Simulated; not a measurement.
Timings for Ga6N7H20: PBE, PBE0-DH and more

Ga6N7H20 has 33 atoms, and is taken here with a charge of +1 and with spin multiplicity 3, which need not be its ground state. A run at the PBE0-DH/def2-SVP level (390 basis functions) took 30 s, on one NVIDIA H100 GPU and 2 threads of an AMD EPYC 7R13 (Zen 3). Every run below took under a minute.

Neighbour distances: Ga–N 1.93 to 2.04 Å, Ga–H 1.55 to 1.58 Å, N–H 1.03 Å. Single points, computed with an electronic-structure code. Settings: unrestricted; no search from other starts. Hardware for each run: one NVIDIA H100 GPU and 2 threads of an AMD EPYC 7R13 (Zen 3).

Method   Basis                      Energy (hartree)  Wall time  Notes
PBE-D4   def2-TZVP (625 functions)  −11942.38540      17 s       density fitting; started from an earlier run
PBE0-D4  def2-TZVP (625 functions)  −11942.62815      37 s       density fitting
PBE0-DH  def2-SVP (390 functions)   −11939.95670      30 s       61 frozen orbitals; also forces

No ratio to PBE-D4/def2-TZVP is drawn for PBE0-D4/def2-TZVP or PBE0-DH/def2-SVP, since the runs differ in settings.

The PBE0-DH/def2-SVP run was launched with:
    dft run in.yaml --threads 2 --pin off --events-out ev --progress --plain --max-ram 32768MiB --backend cuda --devices 0, --max-vram 18GiB

Each time is the wall time of a single run on a shared host, where other jobs can slow it. Other jobs may have used the GPU too. The times of the program are those of a development build of December 2026. The results hold for the settings shown, and need not be converged.
